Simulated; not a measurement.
# Nb4Zn: results and run times by method

The system is a crystal of composition Nb4Zn. A run at the r²SCAN level (5 atoms, 8×8×6 k mesh) finished in 30 s, on 1 thread of an Intel Xeon 6975P-C (Granite Rapids).

Cell: 5 atoms, space group P4/mmm, edges of 3.751, 3.751 and 6.841 Å, angles of 90°, 19.25 Å³ per atom. Single points with forces and stress, computed with an electronic-structure code. Settings: an 8×8×6 k mesh; no spin polarisation. Hardware for each run: 1 thread of an Intel Xeon 6975P-C (Granite Rapids).

| Method | Basis | Gap (eV) | Pressure (GPa) | Largest force (eV/Å) | Wall time | Notes |
| --- | --- | --- | --- | --- | --- | --- |
| PBE | PAW, 420 eV | none | 0.0 | 0.004 | 63 s | also bands on a path, DOS, Bader charges, populations and fields on a grid |
| r²SCAN | PAW, 500 eV | none | −1.9 | 0.303 | 30 s |  |

No ratio is drawn from the two times, since the runs differ in settings.

The r²SCAN run was launched with `dft run input.yaml --threads 1 --pin off --max-ram 2560MiB --backend cpu --events-out ev --progress --plain --runs-dir out`.

Times are wall-clock times, each measured once on a shared host, where other jobs can slow it. The program was a development build of December 2026, and later builds may differ in speed. Results belong to these settings; their convergence is not shown here.
